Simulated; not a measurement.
# The cost of calculations on Hf30BiO64

The system is a supercell of composition Hf30BiO64. A run at the HSE06 level (95 atoms, 1×1×1 shifted k mesh) finished in 1.8 min, on one NVIDIA GB200 GPU and 8 threads of an Arm Neoverse V2. Every run below took under five minutes.

Cell: 95 atoms, edges of 10.457, 10.035 and 10.083 Å, angles of 90°, 11.14 Å³ per atom. Single point with forces, populations and analysis of states, computed with an electronic-structure code. Settings: plane waves to 420 eV with PAW; a 1×1×1 shifted k mesh; spin-polarised; symmetry off; total moment held. HSE06 took 1.8 min on one NVIDIA GB200 GPU and 8 threads of an Arm Neoverse V2. Result: gap 0.80 eV, largest force 1.202 eV/Å, net moment 1.00 μB.

The forces show that the atoms are well away from equilibrium.

Starting cell: 95 atoms, edges of 10.457, 10.035 and 10.083 Å, angles of 90°, 11.14 Å³ per atom. Its atoms' positions may differ from those above. Relaxation of the atoms, computed with an electronic-structure code. Further output: populations. Settings: plane waves to 420 eV with PAW; a 1×1×1 shifted k mesh; spin-polarised; symmetry off. PBEsol took 20 s on one NVIDIA GB200 GPU and 8 threads of an Arm Neoverse V2. Result: gap 0.09 eV, net moment 3.00 μB.

The HSE06 run was launched with `dft run in.yaml --threads 8 --pin off --max-ram 118750MiB --runs-dir r --events-out ev --progress --plain --backend cuda --devices 0, --max-vram 170GiB`.

Each time is the wall time of a single run on a host shared with other jobs, which makes it rough. Other jobs may have used the GPU too. The program was a development build of December 2026, and later builds may differ in speed. With spin, its times can include a search for a lower state. Gaps lie between the cell's highest filled and lowest empty level on the k mesh. Some runs may not have reached the lowest state. The results hold for the settings shown, and need not be converged.
